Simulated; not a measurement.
# The cost of calculations on CH7NaSi

CH7NaSi has 10 atoms, and is taken here as neutral and with spin multiplicity 1. A run at the PBE0-D4/def2-SVPD level (118 basis functions) needed 4.9 s, on 1 thread of an Arm Neoverse V1.

Neighbour distances include: Na–Si 2.77 Å, Si–C 1.92 Å, Si–H 1.52 Å, C–H 1.10 Å. No bond of normal length joins CH5NaSi and H2, which come within 3.05 Å. Single point with forces, computed with an electronic-structure code. Settings: def2-SVPD (118 functions). PBE0-D4 took 4.9 s on 1 thread of an Arm Neoverse V1. Result: energy −493.60198 hartree, dipole 7.07 D.

Another geometry was used too. Neighbour distances include: Na–Si 2.77 Å, Si–C 1.93 Å, Si–H 1.53 Å, C–H 1.11 Å. No bond of normal length joins CH5NaSi and H2, which come within 3.54 Å. Single point with forces, run with an electronic-structure code. Settings: def2-SVPD (118 functions). PBE-D4 took 3.9 s on 1 thread of an Arm Neoverse V2. Result: energy −493.54582 hartree, dipole 6.37 D.

The PBE0-D4 run was launched with `dft run input.yaml --threads 1 --pin off --max-ram 2560MiB --backend cpu --events-out ev --progress --plain --runs-dir out`.

Each time is the wall time of a single run on a host shared with other jobs, which makes it rough. The times of the program are those of a development build of December 2026. Unless noted, its times include a search for a lower state from other starts. Results belong to these settings; their convergence is not shown here.
